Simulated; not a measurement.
# How long does CCSD(T) take for C2H4BLi?

C2H4BLi (SMILES [Li][CH][B+]C) has 8 atoms, and is taken here with a charge of +1 and with spin multiplicity 2. A run at the CCSD(T)/def2-SVP level (71 basis functions) needed 4.8 s, on 2 threads of an Arm Neoverse V1.

Neighbour distances: B–C 1.41 to 1.50 Å, Li–C 2.07 Å, C–H 1.09 to 1.10 Å. Single points, computed with an electronic-structure code. Settings: unrestricted. Each one ran with 2 threads of an Arm Neoverse V1.
- PBE0 (def2-TZVPD, 164 functions; also forces): 5.4 s; energy −110.57428 hartree
- MP2 (def2-TZVPP, 168 functions; 3 frozen orbitals): 3.9 s; energy −110.40755 hartree, correlation energy −0.42096 hartree
- CCSD(T) (def2-SVP, 71 functions; 3 frozen orbitals): 4.8 s; energy −110.23814 hartree, correlation energy −0.37079 hartree

No ratio to PBE0/def2-TZVPD is drawn for MP2/def2-TZVPP or CCSD(T)/def2-SVP, since the runs differ in settings.

Another geometry was used too. Neighbour distances: B–C 1.39 to 1.51 Å, Li–C 2.08 Å, C–H 1.08 to 1.09 Å. Single point, computed with an electronic-structure code. Settings: def2-SVP (71 functions); unrestricted; no search from other starts. r²SCAN-D4 took 1.9 s on 2 threads of an Arm Neoverse V1. Result: energy −110.54007 hartree.

The CCSD(T)/def2-SVP run was launched with `dft run input.yaml --threads 2 --pin off --max-ram 4350MiB --events-out events.jsonl --progress --plain --runs-dir runs`.

Times are wall-clock times, each measured once on a shared host, where other jobs can slow it. The times of the program are those of a development build of December 2026. Unless noted, its times include a search for a lower state from other starts. Results belong to these settings; their convergence is not shown here.
